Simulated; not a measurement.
# What PBE and B3LYP cost for C13H17LaN2

C13H17LaN2 has 33 atoms, and is taken here with a charge of −1 and with spin multiplicity 2. A run at the B3LYP-D4/def2-TZVP level (607 basis functions) finished in 6.0 s, on one NVIDIA H100 GPU and 2 threads of an AMD EPYC 7R13 (Zen 3), building on an earlier run. Every run below took under ten seconds.

Neighbour distances include: La–N 2.52 Å, La–C 2.84 to 2.89 Å, C–N 1.33 to 1.44 Å, C–C 1.42 Å. Single points, computed with an electronic-structure code. Settings: def2-TZVP (607 functions); unrestricted; no search from other starts; density fitting; core potential. Each run used one NVIDIA H100 GPU and 2 threads of an AMD EPYC 7R13 (Zen 3).
- PBE-D4 (started from an earlier run): 6.5 s; energy −646.29709 hartree
- B3LYP-D4 (started from an earlier run): 6.0 s; energy −647.11245 hartree
- PBE0-D4: 9.6 s; energy −646.33241 hartree

No ratio to PBE-D4 is drawn for B3LYP-D4 or PBE0-D4, because of different settings or a start from an earlier run. The highest filled level lies above zero in at least one run, where the extra charge is then held only by the finite basis.

The B3LYP-D4 run was launched with `dft run in.yaml --threads 2 --pin off --events-out ev --progress --plain --max-ram 22528MiB --backend cuda --devices 0, --max-vram 18GiB`.

Each time is the wall time of a single run on a host shared with other jobs, which makes it rough. Other jobs may have used the GPU too. The times of the program are those of a development build of December 2026. The results hold for the settings shown, and need not be converged.
